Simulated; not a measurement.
# The cost of calculations on SnSiH3Cl3

SnSiH3Cl3 (SMILES [SiH3][Sn]([Cl])([Cl])[Cl]) has 8 atoms, and is taken here as neutral and with spin multiplicity 1. A run at the CCSD(T)/def2-TZVPP level (260 basis functions) needed 2.4 min, on 4 threads of an Intel Xeon at 2.6 GHz. Every run below took under five minutes.

Neighbour distances: Sn–Cl 2.32 Å, Sn–Si 2.57 Å, Si–H 1.48 Å. Single points, computed with an electronic-structure code. Settings: core potential. Hardware for each run: 4 threads of an Intel Xeon at 2.6 GHz.

| Method | Basis | Energy (hartree) | Correlation energy (hartree) | HOMO–LUMO gap (eV) | Dipole (D) | Wall time | Notes |
| --- | --- | --- | --- | --- | --- | --- | --- |
| LDA | def2-TZVPP (260 functions) | −1880.41670 | – | 4.28 | – | 1.4 s |  |
| BLYP-D4 | def2-TZVPP (260 functions) | −1886.34428 | – | 4.36 | – | 2.0 s |  |
| B97M-V | def2-TZVPP (260 functions) | −1885.96943 | – | 5.12 | – | 7.5 s |  |
| r²SCAN-D4 | def2-TZVPP (260 functions) | −1886.36452 | – | 4.97 | 3.98 | 4.4 s | also forces |
| BHLYP-D4 | def2-TZVPP (260 functions) | −1886.34347 | – | 8.49 | – | 3.7 s |  |
| HSE06-D4 | def2-TZVPP (260 functions) | −1885.80357 | – | 5.74 | – | 4.1 s |  |
| PBE0-D4 | def2-TZVPP (260 functions) | −1885.83524 | – | 6.49 | – | 3.6 s |  |
| B2PLYP | def2-TZVPP (260 functions) | −1885.67455 | – | – | – | 5.5 s | 24 frozen orbitals |
| MP2 | def2-QZVPP (452 functions) | −1884.07211 | −1.28564 | – | – | 17 s | 24 frozen orbitals |
| RPA@PBE | def2-TZVPP (260 functions) | −1884.27286 | −1.61338 | – | – | 4.7 s | 24 frozen orbitals |
| CCSD(T) | def2-TZVPP (260 functions) | −1883.83867 | −1.10239 | – | – | 2.4 min | 24 frozen orbitals |

At the same numerical settings on the same kind of machine, B2PLYP/def2-TZVPP took about 3.9 times as long as LDA/def2-TZVPP, RPA@PBE/def2-TZVPP about 3.3 times and CCSD(T)/def2-TZVPP about 100 times. No ratio to LDA/def2-TZVPP is drawn for r²SCAN-D4/def2-TZVPP or MP2/def2-QZVPP, since the runs differ in settings.

The CCSD(T)/def2-TZVPP run was launched with `dft run in.yaml --threads 4 --pin off --events-out ev --progress --plain --max-ram 10444MiB`.

Times are wall-clock times, each measured once on a shared host, where other jobs can slow it. The times of the program are those of a development build of December 2026. Unless noted, its times include a search for a lower state from other starts. The results hold for the settings shown, and need not be converged.
